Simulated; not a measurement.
# Timings for CH5AlS: HF and r²SCAN

CH5AlS has 8 atoms, and is taken here as neutral and with spin multiplicity 1. A run at the r²SCAN-D4/def2-SVP level (75 basis functions) needed 2.1 s, on 1 thread of an Arm Neoverse V1. Every run below took under ten seconds.

Neighbour distances include: Al–S 2.27 Å, C–S 1.66 Å, Al–C 2.46 Å, Al–H 1.53 to 1.88 Å. No bond of normal length joins CH3AlS, H and H, which come within 0.84 Å. Single points, run with an electronic-structure code. Each one ran with 1 thread of an Arm Neoverse V1.

| Method | Basis | Energy (hartree) | Wall time | Notes |
| --- | --- | --- | --- | --- |
| r²SCAN-D4 | def2-SVP (75 functions) | −681.27530 | 2.1 s | no search from other starts |
| HF | STO-3G (28 functions) | −672.29402 | 0.14 s |  |

No ratio is drawn from the two times, since the runs differ in settings.

The r²SCAN-D4/def2-SVP run was launched with `dft run input.yaml --threads 1 --pin off --max-ram 2610MiB --events-out events.jsonl --progress --plain --runs-dir runs`.

Each time is the wall time of a single run on a host shared with other jobs, which makes it rough. The program was a development build of December 2026, and later builds may differ in speed. Unless noted, its times include a search for a lower state from other starts. The results hold for the settings shown, and need not be converged.
